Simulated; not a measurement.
# Timings for Li8Cl8: PBE, PBE0 and more

Li8Cl8 has 16 atoms, and is taken here with a charge of −1 and with spin multiplicity 2. A run at the PBE0-D4/def2-SVP level (216 basis functions) finished in 23 s, on 4 threads of an Arm Neoverse V2. Every run below took under a minute.

Neighbour distances: Li–Cl 2.30 to 2.47 Å, Li–Li 2.84 to 3.12 Å. Single points, run with an electronic-structure code. Settings: def2-SVP (216 functions); unrestricted; no search from other starts. Each one ran with 4 threads of an Arm Neoverse V2.
- PBE-D4 (started from an earlier run): 11 s; energy −3740.01256 hartree
- PBE0-D4: 23 s; energy −3740.36878 hartree
- r²SCANh-D4 (started from an earlier run): 40 s; energy −3741.45824 hartree

No ratio to PBE-D4 is drawn for PBE0-D4 or r²SCANh-D4, because of different settings or a start from an earlier run. The highest filled level lies above zero in at least one run, where the extra charge is then held only by the finite basis.

The PBE0-D4 run was launched with `dft run in.yaml --threads 4 --pin off --events-out ev --progress --plain --max-ram 6963MiB`.

Times are wall-clock times, each measured once on a shared host, where other jobs can slow it. The times of the program are those of a development build of December 2026. Results belong to these settings; their convergence is not shown here.
